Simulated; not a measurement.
# What PBE and HSE06 cost for Si48C3H19Cl

The system is a slab of composition Si48C3H19Cl. A run at the HSE06-D3(BJ) level (71 atoms, 1×1×1 k mesh) finished in 22 s, on one NVIDIA H100 GPU and 4 threads of an AMD EPYC 7R13 (Zen 3). Every run below took under a minute.

Cell: 71 atoms, edges of 10.862, 10.862 and 23.428 Å, angles of 90°. Single points, computed with an electronic-structure code. Settings: a 1×1×1 k mesh; no spin polarisation. Each run used one NVIDIA H100 GPU and 4 threads of an AMD EPYC 7R13 (Zen 3).
- PBE (plane waves to 420 eV with PAW; also forces): 5.0 s; gap 0.52 eV, largest force 0.425 eV/Å
- RPBE (plane waves to 420 eV with PAW; also forces): 3.1 s; gap 0.51 eV, largest force 0.500 eV/Å
- r²SCAN (plane waves to 500 eV with PAW; also forces): 9.3 s; gap 0.59 eV, largest force 0.540 eV/Å
- HSE06-D3(BJ) (plane waves to 420 eV with PAW): 22 s; gap 0.89 eV

No ratio to PBE is drawn for r²SCAN or HSE06-D3(BJ), since the runs differ in settings. From PBE to HSE06-D3(BJ) the gap goes from 0.52 to 0.89 eV.

Times are wall-clock times, each measured once on a host shared with other jobs, which makes it rough. Other jobs may have used the GPU too. The program was a development build of December 2026, and later builds may differ in speed. Gaps lie between the cell's highest filled and lowest empty level on the k mesh. Results belong to these settings; their convergence is not shown here.
